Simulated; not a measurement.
# What PBE and r²SCAN cost for ZrF2

The system is a crystal of composition ZrF2. A run at the r²SCAN level (6 atoms, 10×10×8 k mesh) needed 51 s, on 1 thread of an Arm Neoverse V2.

Starting cell: 6 atoms, space group Cmce, edges of 3.946, 3.946 and 5.120 Å, angles of 90°, 90° and 119.8°, 11.53 Å³ per atom. Relaxation of cell and atoms, computed with an electronic-structure code. Settings: plane waves to 420 eV with PAW; a 6×6×4 k mesh; no spin polarisation. PBE took 35 s on 1 thread of an Arm Neoverse V2. Result: relaxed volume 11.79 Å³/atom, gap 0.17 eV.

Another cell: 6 atoms, space group Cmce, edges of 4.000, 4.000 and 5.202 Å, angles of 90°, 90° and 121.8°, 11.79 Å³ per atom. Single point with forces and stress, computed with an electronic-structure code. Settings: plane waves to 500 eV with PAW; a 10×10×8 k mesh; no spin polarisation. r²SCAN took 51 s on 1 thread of an Arm Neoverse V2. Result: no gap, pressure −4.1 GPa, largest force 0.009 eV/Å.

The r²SCAN run was launched with `dft run input.yaml --threads 1 --pin off --max-ram 2560MiB --backend cpu --events-out ev --progress --plain --runs-dir out`.

Each time is the wall time of a single run on a shared host, where other jobs can slow it. The program was a development build of December 2026, and later builds may differ in speed. Gaps are read on the k mesh, which can miss the band edges. Results belong to these settings; their convergence is not shown here.
